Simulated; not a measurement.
# Timings for CH6ClSi2: PBE, CCSD(T) and more

CH6ClSi2 has 10 atoms, and is taken here with a charge of +1 and with spin multiplicity 1. A run at the CCSD(T)/def2-SVP level (98 basis functions) took 2.6 s, on 1 thread of an AMD EPYC 9R45 (Zen 5). Every run below took under ten seconds.

Neighbour distances include: Si–Cl 2.00 Å, Si–Si 2.37 Å, Si–C 1.83 Å, Si–H 1.48 to 1.49 Å. Single points, computed with an electronic-structure code. Settings: def2-SVP (98 functions). Each run used 1 thread of an AMD EPYC 9R45 (Zen 5).

| Method | Energy (hartree) | Correlation energy (hartree) | Wall time | Notes |
| --- | --- | --- | --- | --- |
| PBE | −1079.74510 | – | 0.78 s |  |
| SVWN5 | −1076.08987 | – | 0.46 s |  |
| r²SCAN | −1080.18722 | – | 1.5 s |  |
| HF | −1078.14622 | – | 0.40 s |  |
| B3LYP | −1080.35266 | – | 1.1 s |  |
| PBE0-D4 | −1079.85681 | – | 1.1 s |  |
| ωB97M-V | −1080.19689 | – | 4.8 s |  |
| B2PLYP | −1079.84004 | – | 1.8 s | 16 frozen orbitals |
| MP2 | −1078.60095 | −0.45473 | 0.52 s | 16 frozen orbitals |
| RPA@PBE | −1078.92755 | −0.82325 | 1.3 s | 16 frozen orbitals |
| CCSD(T) | −1078.67627 | −0.53005 | 2.6 s | 16 frozen orbitals |

On like hardware and at like settings, ωB97M-V took about 3.2 times as long as r²SCAN, B2PLYP about 1.2 times and RPA@PBE about 0.89 times. A ratio under one can come from fewer iterations or a quieter host. No ratio to r²SCAN is drawn for MP2 or CCSD(T), because of different settings or a very short run. MP2 gives 86 % of the correlation energy of CCSD(T).

The CCSD(T) run was launched with `dft run job.yaml --threads 1 --pin off --max-ram 3480MiB --events-out events.jsonl --progress --plain --runs-dir runs`.

Times are wall-clock times, each measured once on a host shared with other jobs, which makes it rough. The program was a development build of December 2026, and later builds may differ in speed. Unless noted, its times include a search for a lower state from other starts. Results belong to these settings; their convergence is not shown here.
